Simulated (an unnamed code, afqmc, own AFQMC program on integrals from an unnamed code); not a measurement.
# The cost of calculations on GaSiH3OBr

GaSiH3OBr has 7 atoms, and is taken here as neutral and with spin multiplicity 2.

Neighbour distances: Ga–Br 2.33 Å, Ga–O 1.78 Å, Si–O 1.66 Å, Si–H 1.49 to 1.50 Å. Single points, run with the unnamed code. Settings: unrestricted.

| Method | Basis | Energy (hartree) | Correlation energy (hartree) | Wall time | Hardware | Notes |
| --- | --- | --- | --- | --- | --- | --- |
| PBE | def2-TZVP (182 functions) | −4864.75131 | – | 4.0 s | 2 threads, AMD EPYC 7R13 (Zen 3) |  |
| r²SCAN | def2-TZVP (182 functions) | −4865.57936 | – | 8.5 s | 2 threads, AMD EPYC 7R13 (Zen 3) |  |
| B3LYP | def2-TZVP (182 functions) | −4865.76951 | – | 7.0 s | 2 threads, AMD EPYC 7R13 (Zen 3) |  |
| PBE0 | def2-TZVP (182 functions) | −4864.90933 | – | 7.0 s | 2 threads, AMD EPYC 7R13 (Zen 3) |  |
| ωB97M-V | def2-TZVP (182 functions) | −4865.37126 | – | 21 s | 2 threads, AMD EPYC 7R13 (Zen 3) |  |
| B2PLYP | def2-TZVP (182 functions) | −4864.66689 | – | 9.0 s | 2 threads, AMD EPYC 7R13 (Zen 3) | 34 frozen orbitals |
| CCSD(T) | def2-TZVPP (211 functions) | −4862.00577 | −0.63239 | 14 s | 1 × NVIDIA H100 + 1 thread, AMD EPYC 7R13 (Zen 3) | 34 frozen orbitals |
| CCSD(T) | def2-QZVPP (395 functions) | −4862.15657 | −0.68046 | 58 s | 1 × NVIDIA H100 + 1 thread, AMD EPYC 7R13 (Zen 3) | 34 frozen orbitals |

No ratio to PBE/def2-TZVP is drawn for the higher levels, because of different hardware or settings or searches for a lower state.

The geometry is the same as above. Single point, run with afqmc (an in-house AFQMC program). Settings: def2-TZVP (182 functions); unrestricted; 23 correlated electrons; integrals made beforehand; AFQMC/CISD (phaseless, with the CISD trial state; statistical error 0.39 millihartree). Result: energy −4861.99690 hartree.

Neighbour distances at the start: Ga–Br 2.28 Å, Ga–O 1.75 Å, Si–O 1.64 Å, Si–H 1.46 Å. Geometry optimisation, run with the unnamed code. Settings: def2-SVP (111 functions); unrestricted. PBE0 took 17 s on one NVIDIA H100 GPU and 2 threads of an AMD EPYC 7R13 (Zen 3). Result: energy −4864.15082 hartree, dipole 1.15 D.

The AFQMC/CISD/def2-TZVP run was launched with `afqmc ham --method phaseless --trial cisd --walkers 300 --populations 10 --least-time 60 --time-step 0.005 --steps-per-block 50 --equilibration-blocks 28 --max-blocks 4000 --target-error 0.00029 --factor-cut 1e-05 --start spin_pure --seed 211 --release-times 0.2,0.4,0.6 --release-step 0.02 --release-every 5 --taylor-order 6`.

Times are wall-clock times, each measured once on a shared host, where other jobs can slow it. Other jobs may have used the GPU too. The times of the unnamed code are those of a development build of December 2026. Unless noted, its times include a search for a lower state from other starts. The results hold for the settings shown, and need not be converged.
